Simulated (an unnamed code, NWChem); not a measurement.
# What CCSD(T) cost for CH4OSSn

CH4OSSn (SMILES C[S][Sn][OH]) has 8 atoms, and is taken here as neutral and with spin multiplicity 1. A run at the CCSD(T)/def2-TZVPP level (210 basis functions) finished in 57 s in the unnamed code, on 4 threads of an Intel Xeon Platinum 8259CL (Cascade Lake).

Neighbour distances include: Sn–S 2.44 Å, Sn–O 1.98 Å, C–S 1.81 Å, O–H 0.96 Å. Single points, computed with the unnamed code. Settings: core potential. Each one ran with 4 threads of an Intel Xeon Platinum 8259CL (Cascade Lake).

| Method | Basis | Energy (hartree) | Correlation energy (hartree) | HOMO–LUMO gap (eV) | Dipole (D) | Wall time | Notes |
| --- | --- | --- | --- | --- | --- | --- | --- |
| LDA | def2-TZVPP (210 functions) | −725.73507 | – | 3.06 | – | 1.1 s |  |
| revPBE-D4 | def2-TZVPP (210 functions) | −728.31911 | – | 3.16 | – | 1.6 s |  |
| B97M-V | def2-TZVPP (210 functions) | −728.23166 | – | 3.47 | – | 6.5 s |  |
| r²SCAN-D4 | def2-TZVPP (210 functions) | −728.35172 | – | 3.45 | 0.80 | 3.4 s | also forces |
| HSE06-D4 | def2-TZVPP (210 functions) | −728.08470 | – | 4.14 | – | 2.6 s |  |
| PBE0-D4 | def2-TZVPP (210 functions) | −728.09960 | – | 4.90 | – | 2.2 s |  |
| r²SCAN0-D4 | def2-TZVPP (210 functions) | −728.29919 | – | 5.11 | – | 3.5 s |  |
| B2PLYP | def2-TZVPP (210 functions) | −727.93741 | – | – | – | 4.4 s | 11 frozen orbitals |
| MP2 | def2-QZVPP (386 functions) | −727.24771 | −1.16847 | – | – | 14 s | 11 frozen orbitals |
| RPA@PBE | def2-TZVPP (210 functions) | −727.39394 | −1.39321 | – | – | 6.0 s | 11 frozen orbitals |
| CCSD(T) | def2-TZVPP (210 functions) | −727.02244 | −0.96225 | – | – | 57 s | 11 frozen orbitals |

At the same numerical settings on the same kind of machine, B2PLYP/def2-TZVPP took about 4.2 times as long as LDA/def2-TZVPP, RPA@PBE/def2-TZVPP about 5.7 times and CCSD(T)/def2-TZVPP about 54 times. No ratio to LDA/def2-TZVPP is drawn for r²SCAN-D4/def2-TZVPP or MP2/def2-QZVPP, since the runs differ in settings.

Neighbour distances include: Sn–S 2.44 Å, Sn–O 1.98 Å, C–S 1.81 Å, O–H 0.96 Å. Single points with forces, computed with NWChem 7.3.0. Settings: def2-SVP (92 functions); core potential.

| Method | Energy (hartree) | HOMO–LUMO gap (eV) | Dipole (D) |
| --- | --- | --- | --- |
| PBE | −727.75667 | 3.13 | 1.02 |
| HF | −725.76614 | – | 0.62 |
| ωB97X | −728.06928 | – | 0.66 |

No ratio to PBE is drawn for ωB97X, since the runs differ in hardware.

The CCSD(T)/def2-TZVPP run was launched with `dft run in.yaml --threads 4 --pin off --events-out ev --progress --plain --max-ram 10444MiB`.

Each time is the wall time of a single run on a shared host, where other jobs can slow it. The unnamed code was a development build of December 2026, and later builds may differ in speed. Unless noted, its times include a search for a lower state from other starts. The results hold for the settings shown, and need not be converged.
